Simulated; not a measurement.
# TaP at 2 levels of theory: results, times and hardware

The system is a crystal of composition TaP. A relaxation of cell and atoms at the r²SCAN level (6 atoms, 6×6×12 k mesh) finished in 1.8 min, on 2 threads of an Intel Xeon at 2.5 GHz (Skylake/Cascade Lake). Every run below took under five minutes.

Starting cell: 6 atoms, space group P-62m, edges of 6.193, 6.193 and 3.223 Å, angles of 90°, 90° and 120°, 17.84 Å³ per atom. Relaxation of cell and atoms, run with an electronic-structure code. Settings: plane waves to 500 eV with PAW; a 6×6×12 k mesh; no spin polarisation. r²SCAN took 1.8 min on 2 threads of an Intel Xeon at 2.5 GHz (Skylake/Cascade Lake). Result: relaxed volume 17.86 Å³/atom, no gap.

Starting cell: 6 atoms, space group P-62m, edges of 5.685, 5.685 and 3.179 Å, angles of 90°, 90° and 120°, 14.83 Å³ per atom. Relaxation of cell and atoms, run with an electronic-structure code. Settings: plane waves to 420 eV with PAW; a 6×6×6 k mesh; no spin polarisation. PBEsol took 40 s on 2 threads of an Intel Xeon Platinum 8259CL (Cascade Lake). Result: relaxed volume 17.49 Å³/atom, no gap.

The r²SCAN run was launched with `dft run input.yaml --threads 2 --pin off --max-ram 5120MiB --backend cpu --events-out ev --progress --plain --runs-dir out`.

Each time is the wall time of a single run on a shared host, where other jobs can slow it. The times of the program are those of a development build of December 2026. The results hold for the settings shown, and need not be converged.
